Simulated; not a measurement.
# What PBE and CCSD(T) cost for GaGeSiH7

GaGeSiH7 has 10 atoms, and is taken here with a charge of +1 and with spin multiplicity 2. A run at the CCSD(T)/def2-TZVPP level (236 basis functions) needed 12 s, on one NVIDIA H100 GPU and 2 threads of an AMD EPYC 7R13 (Zen 3). Every run below took under a minute.

Neighbour distances include: Ga–Ge 2.44 Å, Ge–Si 2.38 Å, Ge–H 1.54 Å, Ga–H 1.57 Å. Single points, run with an electronic-structure code. Settings: unrestricted.

| Method | Basis | Energy (hartree) | Correlation energy (hartree) | Wall time | Hardware | Notes |
| --- | --- | --- | --- | --- | --- | --- |
| PBE-D4 | def2-TZVPP (236 functions) | −4294.45116 | – | 12 s | 2 threads, AMD EPYC 7R13 (Zen 3) |  |
| r²SCAN-D4 | def2-TZVPP (236 functions) | −4295.16733 | – | 20 s | 2 threads, AMD EPYC 7R13 (Zen 3) |  |
| B3LYP-D4 | def2-TZVPP (236 functions) | −4295.35325 | – | 18 s | 2 threads, AMD EPYC 7R13 (Zen 3) |  |
| PBE0-D4 | def2-TZVPP (236 functions) | −4294.57569 | – | 13 s | 2 threads, AMD EPYC 7R13 (Zen 3) |  |
| ωB97M-V | def2-TZVPP (236 functions) | −4294.93991 | – | 42 s | 2 threads, AMD EPYC 7R13 (Zen 3) |  |
| B2PLYP | def2-TZVPP (236 functions) | −4294.34547 | – | 21 s | 2 threads, AMD EPYC 7R13 (Zen 3) | 23 frozen orbitals |
| MP2 | def2-QZVPP (458 functions) | −4292.51257 | −1.11510 | 9.5 s | 1 × NVIDIA H100 + 2 threads, AMD EPYC 7R13 (Zen 3) | 23 frozen orbitals |
| CCSD(T) | def2-TZVPP (236 functions) | −4291.96761 | −0.66298 | 12 s | 1 × NVIDIA H100 + 2 threads, AMD EPYC 7R13 (Zen 3) | 23 frozen orbitals |

No ratio to PBE-D4/def2-TZVPP is drawn for the higher levels, because of different hardware or settings or searches for a lower state.

The CCSD(T)/def2-TZVPP run was launched with `dft run in.yaml --threads 2 --pin off --events-out ev --progress --plain --max-ram 31744MiB --backend cuda --devices 0, --max-vram 18GiB`.

Times are wall-clock times, each measured once on a shared host, where other jobs can slow it. Other jobs may have used the GPU too. The program was a development build of December 2026, and later builds may differ in speed. Unless noted, its times include a search for a lower state from other starts. Results belong to these settings; their convergence is not shown here.
